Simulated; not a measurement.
# Timings for Ga12P11H32: PBE, PBE0 and more

Ga12P11H32 has 55 atoms, and is taken here as neutral and with spin multiplicity 2. A run at the PBE0-D4/def2-TZVP level (1175 basis functions) took 53 s, on one NVIDIA H100 GPU and 11 threads of an AMD EPYC 7R13 (Zen 3). Every run below took under a minute.

Neighbour distances: Ga–P 2.33 to 2.45 Å, Ga–H 1.58 to 1.60 Å, P–H 1.43 to 1.44 Å. Single points, computed with an electronic-structure code. Settings: def2-TZVP (1175 functions); unrestricted; no search from other starts; density fitting. Each run used one NVIDIA H100 GPU and 11 threads of an AMD EPYC 7R13 (Zen 3).
- PBE-D4 (started from an earlier run): 17 s; energy −26867.80945 hartree
- HF (started from an earlier run): 41 s; energy −26846.18375 hartree
- PBE0-D4: 53 s; energy −26868.63006 hartree

No ratio to PBE-D4 is drawn for PBE0-D4, since the runs differ in settings.

The PBE0-D4 run was launched with `dft run in.yaml --threads 11 --pin off --events-out ev --progress --plain --max-ram 166912MiB --backend cuda --devices 0, --max-vram 75GiB`.

Times are wall-clock times, each measured once on a shared host, where other jobs can slow it. The times of the program are those of a development build of December 2026. Results belong to these settings; their convergence is not shown here.
